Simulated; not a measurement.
# BH2SeS at 6 levels of theory: results, times and hardware

BH2SeS has 5 atoms, and is taken here with a charge of −1 and with spin multiplicity 1. A run at the CCSD(T)/def2-TZVPPD level (179 basis functions) needed 56 s, on 2 threads of an Arm Neoverse V2.

Neighbour distances: B–Se 1.93 Å, B–S 1.79 Å, Se–H 1.53 Å, S–H 1.39 Å. Single points, computed with an electronic-structure code. Settings: def2-TZVPPD (179 functions). Hardware for each run: 2 threads of an Arm Neoverse V2.

| Method | Energy (hartree) | Correlation energy (hartree) | HOMO–LUMO gap (eV) | Wall time | Notes |
| --- | --- | --- | --- | --- | --- |
| PBE-D4 | −2825.27869 | – | – | 2.0 s |  |
| r²SCAN-D4 | −2825.78807 | – | – | 4.9 s |  |
| B3LYP-D4 | −2825.91017 | – | – | 3.7 s |  |
| PBE0-D4 | −2825.38611 | – | 3.13 | 3.1 s |  |
| ωB97M-V | −2825.66631 | – | – | 11 s |  |
| CCSD(T) | −2823.86558 | −0.63312 | – | 56 s | 15 frozen orbitals |

At the same numerical settings on the same kind of machine, r²SCAN-D4 took about 2.4 times as long as PBE-D4, ωB97M-V about 5.4 times and CCSD(T) about 27 times.

The CCSD(T) run was launched with `dft run in.yaml --threads 2 --pin off --events-out ev --progress --plain --max-ram 4352MiB`.

Times are wall-clock times, each measured once on a shared host, where other jobs can slow it. The times of the program are those of a development build of December 2026. Unless noted, its times include a search for a lower state from other starts. The results hold for the settings shown, and need not be converged.
